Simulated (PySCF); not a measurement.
# How long does CAM-B3LYP take for CeI2?

CeI2 has 3 atoms, and is taken here with a charge of +1 and with spin multiplicity 1. A run at the CAM-B3LYP level (85 basis functions) finished in 8.9 s in PySCF, on 2 threads of an Intel Xeon Platinum 8488C (Sapphire Rapids), building on an earlier run.

Neighbour distances: Ce–I 2.84 Å. Single points with forces, computed with PySCF 2.14.0. Settings: Ce lcecp-1-SVP with ECP47, I def2-SVP with ECP28 (85 functions); density fitting; one f electron in the core, outside the multiplicity; started from an earlier run. Hardware for each run: 2 threads of an Intel Xeon Platinum 8488C (Sapphire Rapids).
- r²SCAN: 7.3 s; energy −627.78320 hartree, HOMO–LUMO gap 3.15 eV
- CAM-B3LYP: 8.9 s; energy −627.49320 hartree, HOMO–LUMO gap 6.14 eV

No ratio is drawn from the two times, because of a start from an earlier run.

The CAM-B3LYP run was launched with `OMP_NUM_THREADS=2 python run.py`.

Each time is the wall time of a single run on a host shared with other jobs, which makes it rough. Results belong to these settings; their convergence is not shown here.
